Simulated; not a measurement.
# CH4BF2GaO at 2 levels of theory: results, times and hardware

CH4BF2GaO has 10 atoms, and is taken here with a charge of +1 and with spin multiplicity 2. A run at the r²SCAN0-D3(BJ)/def2-TZVPD level (284 basis functions) finished in 79 s, on 4 threads of an Arm Neoverse V2. Every run below took under five minutes.

Neighbour distances include: Ga–F 1.79 to 2.22 Å, Ga–B 1.80 Å, C–F 1.46 Å, C–O 1.51 Å. No bond of normal length joins CH3BF2GaO and H, which come within 1.43 Å. The geometry need not be a minimum. Single point with forces, computed with an electronic-structure code. Settings: pcseg-2 (249 functions); unrestricted. B3LYP5 took 8.0 s on 4 threads of an Arm Neoverse V2. Result: energy −2264.68493 hartree.

Another geometry was used too. Neighbour distances: Ga–F 2.22 Å, C–O 1.73 Å, B–O 1.70 Å. No bond of normal length joins its 7 pieces, which come within 1.36 Å. The geometry need not be a minimum. Single point, run with an electronic-structure code. Settings: def2-TZVPD (284 functions); restricted open-shell. r²SCAN0-D3(BJ) took 79 s on 4 threads of an Arm Neoverse V2. Result: energy −2264.37144 hartree.

The r²SCAN0-D3(BJ)/def2-TZVPD run was launched with `dft run in.yaml --threads 4 --pin off --events-out ev --progress --plain --max-ram 10444MiB`.

Each time is the wall time of a single run on a host shared with other jobs, which makes it rough. The times of the program are those of a development build of December 2026. Unless noted, its times include a search for a lower state from other starts. Results belong to these settings; their convergence is not shown here.
